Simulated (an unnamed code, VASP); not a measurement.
# How long does G₀W₀@PBE take for CuI?

The system is a crystal of composition CuI. A run at the G₀W₀@PBE level (4 atoms, 2×2×1 k mesh) took 51 s in VASP, with 4 MPI ranks on an Intel Xeon Platinum 8488C (Sapphire Rapids).

Cell: 4 atoms, space group P4/nmm, edges of 4.090, 4.090 and 6.551 Å, angles of 90°, 27.40 Å³ per atom. Single points, computed with VASP 6.6.1. Settings: no spin polarisation.

| Method | Basis | k mesh | Gap (eV) | Pressure (GPa) | Largest force (eV/Å) | Wall time | Hardware | Notes |
| --- | --- | --- | --- | --- | --- | --- | --- | --- |
| PBE | PAW (Cu, I), 520 eV | 7×7×4 | 1.62 | 1.4 | 0.154 | 2.0 min | 1 MPI rank, Intel Xeon Platinum 8488C (Sapphire Rapids) | also forces and stress |
| r²SCAN | PAW (Cu, I), 520 eV | 6×6×4 | 2.08 | 0.2 | 0.011 | 8.8 min | 1 MPI rank, AMD EPYC 7R43 (Zen 3) | also forces, stress and field gradients |
| HSE06 | PAW (Cu, I), 520 eV | 4×4×4 | 2.91 | 1.5 | 0.063 | 57 min | 2 MPI ranks, Intel Xeon Platinum 8175M (Skylake) | also forces, stress and fields on a grid |
| G₀W₀@LDA | PAW (Cu_GW, I_GW), 500 eV | 4×4×2 | 2.67 | – | – | 9.6 min | 4 MPI ranks, Intel Xeon Platinum 8559C (Emerald Rapids) | 345 bands; screening to 120 eV; PRECFOCK = Fast |
| G₀W₀@PBE | PAW (Cu_GW, I_GW), 500 eV | 2×2×1 | 2.48 | – | – | 51 s | 4 MPI ranks, Intel Xeon Platinum 8488C (Sapphire Rapids) | 264 bands; screening to 100 eV; PRECFOCK = Fast |

No ratio to PBE is drawn for the higher levels, since the runs differ in hardware and settings. The 2.67 eV of G₀W₀@LDA is a quasiparticle gap; its starting point has 1.42 eV. The times of r²SCAN and HSE06 include a first step with PBE, which took 89 s and 27 s. Of the 51 s for G₀W₀@PBE, the GW step itself took 9.4 s.

The cell is the same as above. Single points with forces and stress, computed with the unnamed code. Settings: no spin polarisation.

| Method | Basis | k mesh | Gap (eV) | Pressure (GPa) | Largest force (eV/Å) | Hardware | Notes |
| --- | --- | --- | --- | --- | --- | --- | --- |
| PBE-D3(BJ) | PAW, 420 eV | 4×4×4 | 1.61 | −0.7 | 0.158 | 2 threads, AMD EPYC 9R45 (Zen 5) |  |
| r²SCAN | PAW, 500 eV | 6×6×4 | 2.09 | 0.2 | 0.006 | 2 threads, AMD EPYC 7R13 (Zen 3) | also bands on a path |
| PBE0 | PAW, 420 eV | 4×4×4 | 3.64 | 1.5 | 0.064 | 1 × NVIDIA H100 + 2 threads, AMD EPYC 7R13 (Zen 3) | also bands on a path and fields on a grid |

No ratio to PBE-D3(BJ) is drawn for r²SCAN or PBE0, since the runs differ in hardware and settings. From PBE-D3(BJ) to PBE0 the gap goes from 1.61 to 3.64 eV.

The starting cell is the same as above. Relaxations of cell and atoms, run with VASP 6.6.1. Settings: plane waves to 600 eV with PAW (Cu, I); no spin polarisation.

| Method | k mesh | Relaxed volume (Å³/atom) | Gap (eV) | Wall time | Hardware |
| --- | --- | --- | --- | --- | --- |
| PBE-D3(BJ) | 8×8×4 | 25.26 | 1.54 | 24 min | 1 MPI rank, Intel Xeon Platinum 8488C (Sapphire Rapids) |
| r²SCAN | 7×7×4 | 28.00 | 2.09 | 22 min | 1 MPI rank, Intel Xeon 6975P-C (Granite Rapids) |

No cost ratio is given, since the runs differ in hardware and settings.

Each step of the G₀W₀@PBE run was launched with `mpirun -np 4 vasp_std > vasp.out`.

Times are wall-clock times, each measured once on a shared host, where other jobs can slow it. Gaps are read on the k mesh, which can miss the band edges. The 2×2×1 mesh is coarse, and a denser one would cost more. The results hold for the settings shown, and need not be converged.
